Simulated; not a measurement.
# What LC-ωPBE and MP2 cost for C2H6ClGaO2

C2H6ClGaO2 (SMILES C[O][Ga]([Cl])[O]C) has 12 atoms, and is taken here as neutral and with spin multiplicity 3, which need not be its ground state. A run at the MP2/cc-pVTZ level (281 basis functions) took 2.2 min, on 4 threads of an Arm Neoverse V1.

Neighbour distances: Ga–Cl 2.11 Å, Ga–O 1.77 Å, C–O 1.41 Å, C–H 1.09 to 1.10 Å. Single point with forces, run with an electronic-structure code. Settings: cc-pVTZ (281 functions); restricted open-shell. LC-ωPBE took 64 s on 4 threads of an Arm Neoverse V1. Result: energy −2614.81552 hartree, dipole 7.57 D.

Another geometry was used too. Neighbour distances: Ga–Cl 2.09 Å, Ga–O 1.75 to 1.85 Å, C–O 1.31 to 1.39 Å, C–H 1.07 to 1.20 Å. The geometry need not be a minimum. Single point with forces, run with an electronic-structure code. Settings: cc-pVTZ (281 functions); unrestricted. MP2 (18 frozen orbitals) took 2.2 min on 4 threads of an Arm Neoverse V1. Result: energy −2612.85901 hartree, correlation energy −1.12578 hartree.

The MP2 run was launched with `dft run in.yaml --threads 4 --pin off --events-out ev --progress --plain --max-ram 11315MiB`.

Each time is the wall time of a single run on a shared host, where other jobs can slow it. The times of the program are those of a development build of December 2026. Unless noted, its times include a search for a lower state from other starts. Results belong to these settings; their convergence is not shown here.
